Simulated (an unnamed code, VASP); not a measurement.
How long does HSE06 take for PbSeS?

The system is a slab of composition PbSeS. A run at the HSE06 level (3 atoms, 6×6×1 k mesh) needed 1.9 min in the unnamed code, on 4 threads of an Intel Xeon 6975P-C (Granite Rapids).

Cell: 3 atoms, edges of 3.894, 3.894 and 30.132 Å, angles of 90°, 90° and 120°. Single points with forces and stress, computed with the unnamed code. Settings: no spin polarisation.

Method   Basis        k mesh   Gap (eV)  Largest force (eV/Å)  Wall time  Hardware                                            Notes
PBE      PAW, 420 eV  12×12×1  0.29      0.277                 5.3 s      4 threads, Intel Xeon 6975P-C (Granite Rapids)      also bands on a path and fields on a grid
r²SCAN   PAW, 500 eV  12×12×1  0.46      0.000                 9.0 s      4 threads, Intel Xeon 6975P-C (Granite Rapids)      also bands on a path and fields on a grid
HSE06    PAW, 420 eV  6×6×1    0.80      0.266                 1.9 min    4 threads, Intel Xeon 6975P-C (Granite Rapids)      also bands on a path and fields on a grid
HSE06    PAW, 420 eV  6×6×1    0.80      0.266                 76 s       1 × NVIDIA H100 + 2 threads, AMD EPYC 7R13 (Zen 3)  also bands on a path and fields on a grid
LC-ωPBE  PAW, 420 eV  6×6×1    4.84      1.049                 1.7 min    4 threads, Intel Xeon 6975P-C (Granite Rapids)      also fields on a grid
PBE0     PAW, 420 eV  6×6×1    1.46      0.298                 1.9 min    4 threads, Intel Xeon 6975P-C (Granite Rapids)      also bands on a path

No ratio to PBE is drawn for the higher levels, since the runs differ in hardware or settings.

The cell is the same as above. Single points with forces and stress, run with VASP 6.6.1. Settings: plane waves to 520 eV with PAW (Pb_d, S, Se); no spin polarisation.

Method  k mesh   Gap (eV)  Largest force (eV/Å)  Notes
PBE     12×12×1  0.29      0.288
r²SCAN  12×12×1  0.45      0.015
PBE0    6×6×1    1.48      0.301                 also fields on a grid

From PBE to r²SCAN the gap goes from 0.29 to 0.45 eV.

The starting cell is the same as above. Relaxation of the atoms and part of the cell, computed with the unnamed code. Settings: plane waves to 420 eV with PAW; a 6×6×1 k mesh; no spin polarisation. HSE06 took 5.0 min on 4 threads of an Intel Xeon 6975P-C (Granite Rapids). Result: gap 0.89 eV.

Another structure of this composition, at the start: 3 atoms, edges of 3.824, 3.824 and 30.603 Å, angles of 90°, 90° and 120°. Relaxations of the atoms and part of the cell, computed with the unnamed code. Settings: a 12×12×1 k mesh; no spin polarisation. Each run used 4 threads of an AMD EPYC 7R43 (Zen 3).

Method  Basis        Gap (eV)  Wall time  Notes
PBEsol  PAW, 420 eV  none      30 s
r²SCAN  PAW, 500 eV  none      79 s       also fields on a grid

No cost ratio is given, since the runs differ in settings.

The HSE06 (single point, CPU) run was launched with:
    dft run input.yaml --threads 4 --pin off --max-ram 5529MiB --backend cpu --events-out ev --progress --plain --runs-dir out

Each time is the wall time of a single run on a host shared with other jobs, which makes it rough. Other jobs may have used the GPU too. The times of the unnamed code are those of a development build of December 2026. Gaps lie between the cell's highest filled and lowest empty level on the k mesh. The results hold for the settings shown, and need not be converged.
